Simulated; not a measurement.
C3H6O3: results and run times by method

C3H6O3 (SMILES CCO.O=C=O) has 12 atoms, and is taken here as neutral and with spin multiplicity 1. A geometry optimisation at the B3LYP-D4/def2-TZVPP level (270 basis functions) needed 2.1 min, on 4 threads of an Intel Xeon Platinum 8259CL (Cascade Lake). Every run below took under five minutes.

Neighbour distances at the start: C–O 1.17 to 1.42 Å, C–C 1.52 Å, O–H 0.98 Å, C–H 1.11 to 1.12 Å. No bond of normal length joins C2H6O and CO2, which come within 2.65 Å. Geometry optimisations, computed with an electronic-structure code.

Method     Basis                       Energy (hartree)  Dipole (D)  Wall time  Hardware
PBE-D4     def2-SVP (114 functions)    −342.99363        1.94        8.9 s      4 threads, Intel Xeon Platinum 8259CL (Cascade Lake)
r²SCAN-D4  def2-TZVPP (270 functions)  −343.60112        2.02        91 s       4 threads, Intel Xeon Platinum 8259CL (Cascade Lake)
HF         6-31G* (102 functions)      −341.71527        2.26        34 s       4 threads, Intel Xeon Platinum 8259CL (Cascade Lake)
B3LYP-D4   def2-TZVPP (270 functions)  −343.79671        2.03        2.1 min    4 threads, Intel Xeon Platinum 8259CL (Cascade Lake)
PBE0-D4    def2-TZVPP (270 functions)  −343.40042        2.00        52 s       4 threads, Intel Xeon Platinum 8488C (Sapphire Rapids)

No ratio to PBE-D4/def2-SVP is drawn for r²SCAN-D4/def2-TZVPP, B3LYP-D4/def2-TZVPP or PBE0-D4/def2-TZVPP, since the runs differ in hardware or settings.

The B3LYP-D4/def2-TZVPP run was launched with:
    dft run input.yaml --threads 4 --pin off --max-ram 10240MiB --backend cpu --events-out ev --progress --plain --runs-dir out

Times are wall-clock times, each measured once on a shared host, where other jobs can slow it. The program was a development build of December 2026, and later builds may differ in speed. Unless noted, its times include a search for a lower state from other starts. The results hold for the settings shown, and need not be converged.
